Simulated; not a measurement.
# C5H7GeNO at 3 levels of theory: results, times and hardware

C5H7GeNO (SMILES C=Cc1co[c]([GeH3])n1) has 15 atoms, and is taken here as neutral and with spin multiplicity 1. A run at the CCSD(T)/def2-SVP level (165 basis functions) finished in 3.5 min, on 2 threads of an Arm Neoverse V1.

Neighbour distances include: Ge–C 1.96 Å, C–O 1.36 to 1.37 Å, C–N 1.30 to 1.39 Å, C–C 1.34 to 1.46 Å. Single points, computed with an electronic-structure code. Each one ran with 2 threads of an Arm Neoverse V1.
- MP2 (def2-TZVPP, 363 functions; 16 frozen orbitals): 47 s; energy −2399.64295 hartree, correlation energy −1.47650 hartree
- CCSD(T) (def2-SVP, 165 functions; 16 frozen orbitals): 3.5 min; energy −2398.85425 hartree, correlation energy −1.31841 hartree

No cost ratio is given, since the runs differ in settings.

Another geometry was used too. Neighbour distances include: Ge–C 1.92 Å, C–O 1.35 Å, C–N 1.29 to 1.37 Å, C–C 1.33 to 1.45 Å. Single point, computed with an electronic-structure code. Settings: def2-SVP (165 functions); no search from other starts. r²SCAN-D4 took 4.8 s on 2 threads of an Arm Neoverse V1. Result: energy −2400.98537 hartree, HOMO–LUMO gap 4.12 eV.

The CCSD(T)/def2-SVP run was launched with `dft run input.yaml --threads 2 --pin off --max-ram 5220MiB --events-out events.jsonl --progress --plain --runs-dir runs`.

Times are wall-clock times, each measured once on a host shared with other jobs, which makes it rough. The program was a development build of December 2026, and later builds may differ in speed. Unless noted, its times include a search for a lower state from other starts. The results hold for the settings shown, and need not be converged.
